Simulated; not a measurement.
# AuN2H6: results and run times by method

AuN2H6 has 9 atoms, and is taken here as neutral and with spin multiplicity 2. A run at the PBE0-D4/def2-TZVP level (138 basis functions) needed 2.3 s, on 4 threads of an Arm Neoverse V1, building on an earlier run. Every run below took under ten seconds.

Neighbour distances: Au–N 2.06 Å, N–H 1.03 Å. Single points, run with an electronic-structure code. Settings: def2-TZVP (138 functions); unrestricted; no search from other starts; core potential; started from an earlier run. Each one ran with 4 threads of an Arm Neoverse V1.
- PBE-D4: 1.6 s; energy −248.77821 hartree
- r²SCAN-D4: 3.9 s; energy −248.85989 hartree
- PBE0-D4: 2.3 s; energy −248.73153 hartree

No ratio to PBE-D4 is drawn for r²SCAN-D4 or PBE0-D4, because of a start from an earlier run.

The PBE0-D4 run was launched with `dft run in.yaml --threads 4 --pin off --events-out ev --progress --plain --max-ram 3916MiB`.

Each time is the wall time of a single run on a shared host, where other jobs can slow it. The program was a development build of December 2026, and later builds may differ in speed. Results belong to these settings; their convergence is not shown here.
